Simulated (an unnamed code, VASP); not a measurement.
# InP: results and run times by method

The system is a crystal of composition InP. A relaxation of the atoms and part of the cell at the r²SCAN level (2 atoms, 9×9×11 k mesh) needed 51 s in the unnamed code, on 2 threads of an Intel Xeon 6975P-C (Granite Rapids).

Cell: 2 atoms, space group F-43m, edges of 4.155, 4.155 and 4.157 Å, angles of 120°, 60° and 120°, 25.38 Å³ per atom. Single point with forces and stress, run with VASP 6.6.1. Settings: plane waves to 520 eV with PAW (In_d, P); a 9×9×10 k mesh; no spin polarisation; PBEsol. Result: gap 0.57 eV, pressure 0.0 GPa, largest force 0.006 eV/Å.

Starting cell: 2 atoms, space group R3m, edges of 4.336, 4.336 and 4.111 Å, angles of 121.8°, 58.2° and 120°, 26.55 Å³ per atom. Relaxation of the atoms and part of the cell, run with the unnamed code. Further output: fields on a grid. Settings: plane waves to 500 eV with PAW; a 9×9×11 k mesh; no spin polarisation. r²SCAN took 51 s on 2 threads of an Intel Xeon 6975P-C (Granite Rapids). Result: relaxed volume 27.19 Å³/atom, gap 0.51 eV.

The r²SCAN run was launched with `dft run input.yaml --threads 2 --pin off --max-ram 5120MiB --backend cpu --events-out ev --progress --plain --runs-dir out`.

Each time is the wall time of a single run on a host shared with other jobs, which makes it rough. The times of the unnamed code are those of a development build of December 2026. Gaps are read on the k mesh, which can miss the band edges. Results belong to these settings; their convergence is not shown here.
